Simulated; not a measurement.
# Timings for TiO2: PBE, RPA@PBE and more

TiO2 has 3 atoms, and is taken here as neutral and with spin multiplicity 7, which need not be its ground state. A run at the RPA@PBE/def2-SVP level (59 basis functions) finished in 2.9 min, on 1 thread of an AMD EPYC 7R13 (Zen 3).

Neighbour distances: Ti–O 1.78 to 1.90 Å. Single points, run with an electronic-structure code. Settings: def2-SVP (59 functions); unrestricted. Each run used 1 thread of an AMD EPYC 7R13 (Zen 3).

| Method | Energy (hartree) | Correlation energy (hartree) | Dipole (D) | Wall time | Notes |
| --- | --- | --- | --- | --- | --- |
| PBE | −998.98977 | – | – | 56 s |  |
| r²SCAN | −999.27124 | – | 0.20 | 2.3 min | also forces |
| HF | −997.71945 | – | – | 17 s |  |
| B3LYP | −999.37748 | – | – | 54 s |  |
| r²SCAN0 | −999.22187 | – | – | 2.2 min |  |
| ωB97M-V | −999.24193 | – | 1.12 | 4.7 min | also forces |
| B2PLYP | −998.96644 | – | – | 2.5 min | 11 frozen orbitals |
| RPA@PBE | −998.26311 | −0.68299 | – | 2.9 min | 11 frozen orbitals |

No ratio to PBE is drawn for the higher levels, because of different settings or searches for a lower state.

The RPA@PBE run was launched with `dft run in.yaml --threads 1 --pin off --events-out ev --progress --plain --max-ram 4096MiB --backend cpu`.

Times are wall-clock times, each measured once on a shared host, where other jobs can slow it. The program was a development build of December 2026, and later builds may differ in speed. Unless noted, its times include a search for a lower state from other starts. The results hold for the settings shown, and need not be converged.
